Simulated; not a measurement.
# What PBE and CCSD(T) cost for NaSiH2

NaSiH2 has 4 atoms, and is taken here with a charge of +1 and with spin multiplicity 1. A run at the CCSD(T)/def2-TZVPP level (102 basis functions) needed 1.6 s, on 2 threads of an Arm Neoverse V2.

Neighbour distances: Na–Si 2.99 Å, Si–H 1.50 Å. Single points, run with an electronic-structure code. Settings: def2-TZVPP (102 functions). Each one ran with 2 threads of an Arm Neoverse V2.

| Method | Energy (hartree) | Correlation energy (hartree) | HOMO–LUMO gap (eV) | Wall time | Notes |
| --- | --- | --- | --- | --- | --- |
| PBE-D4 | −452.45350 | – | – | 0.76 s |  |
| r²SCAN-D4 | −452.66266 | – | – | 1.7 s |  |
| B3LYP-D4 | −452.76560 | – | – | 1.1 s |  |
| PBE0-D4 | −452.49884 | – | 4.23 | 0.90 s |  |
| ωB97M-V | −452.68505 | – | – | 3.7 s |  |
| CCSD(T) | −452.02970 | −0.30435 | – | 1.6 s | 6 frozen orbitals |

With matching settings and hardware, ωB97M-V took about 2.2 times as long as r²SCAN-D4, and CCSD(T) about as long. No ratio to r²SCAN-D4 is drawn for PBE0-D4, because of a very short run.

The CCSD(T) run was launched with `dft run in.yaml --threads 2 --pin off --events-out ev --progress --plain --max-ram 4352MiB`.

Times are wall-clock times, each measured once on a shared host, where other jobs can slow it. The program was a development build of December 2026, and later builds may differ in speed. Unless noted, its times include a search for a lower state from other starts. The results hold for the settings shown, and need not be converged.
